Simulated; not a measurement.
Zr31O65: results and run times by method

The system is a supercell of composition Zr31O65. A run at the HSE06 level (96 atoms, 1×1×1 shifted k mesh) needed 56 s, on one NVIDIA GB300 GPU and 8 threads of an Arm Neoverse V2. Every run below took under a minute.

Cell: 96 atoms, edges of 10.256, 10.423 and 10.590 Å, angles of 90°, 99.6° and 90°, 11.63 Å³ per atom. Single point with forces, populations and analysis of states, run with an electronic-structure code. Settings: plane waves to 420 eV with PAW; a 1×1×1 shifted k mesh; no spin polarisation; symmetry off. HSE06 took 56 s on one NVIDIA GB300 GPU and 8 threads of an Arm Neoverse V2. Result: gap 0.77 eV, largest force 1.562 eV/Å.

The forces show that the atoms are well away from equilibrium.

Starting cell: 96 atoms, edges of 10.256, 10.423 and 10.590 Å, angles of 90°, 99.6° and 90°, 11.63 Å³ per atom. Its atoms' positions may differ from those above. Relaxation of the atoms, computed with an electronic-structure code. Further output: populations. Settings: plane waves to 420 eV with PAW; a 1×1×1 shifted k mesh; no spin polarisation; symmetry off. PBEsol took 25 s on one NVIDIA GB300 GPU and 8 threads of an Arm Neoverse V2. Result: gap 0.24 eV.

The HSE06 run was launched with:
    dft run in.yaml --threads 8 --pin off --max-ram 118750MiB --runs-dir r --events-out ev --progress --plain --backend cuda --devices 0,

Each time is the wall time of a single run on a shared host, where other jobs can slow it. Other jobs may have used the GPU too. The program was a development build of December 2026, and later builds may differ in speed. Gaps lie between the cell's highest filled and lowest empty level on the k mesh. Results belong to these settings; their convergence is not shown here.
